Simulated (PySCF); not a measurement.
# Timings for C7H5F3: WP04 and PBE0

C7H5F3 (SMILES CC#CC#CCC(F)(F)F) has 15 atoms, and is taken here as neutral and with spin multiplicity 1. A TDDFT calculation at the PBE0/def2-SVPD level (249 basis functions) needed 54 s in PySCF, on 1 thread of an Arm Neoverse V1. Every run below took under a minute.

Neighbour distances: C–F 1.34 to 1.35 Å, C–C 1.21 to 1.52 Å, C–H 1.09 Å. TDDFT calculations with polarisability, run with PySCF 2.14.0 (with in-house routines). Settings: density fitting. Each one ran with 1 thread of an Arm Neoverse V1.
- PBE0 (def2-SVPD, 249 functions; 6 singlets and 2 triplets; also fields on a grid): 54 s; lowest singlet excitation 4.70 eV, HOMO–LUMO gap 6.54 eV
- WP04 (ANO-RCC-VDZP, 165 functions; 6 singlets and 5 triplets; continuum solvent, dimethylsulfoxide): 37 s; lowest singlet excitation 4.68 eV, HOMO–LUMO gap 5.60 eV

No cost ratio is given, since the runs differ in settings.

Times are wall-clock times, each measured once on a host shared with other jobs, which makes it rough. Results belong to these settings; their convergence is not shown here.
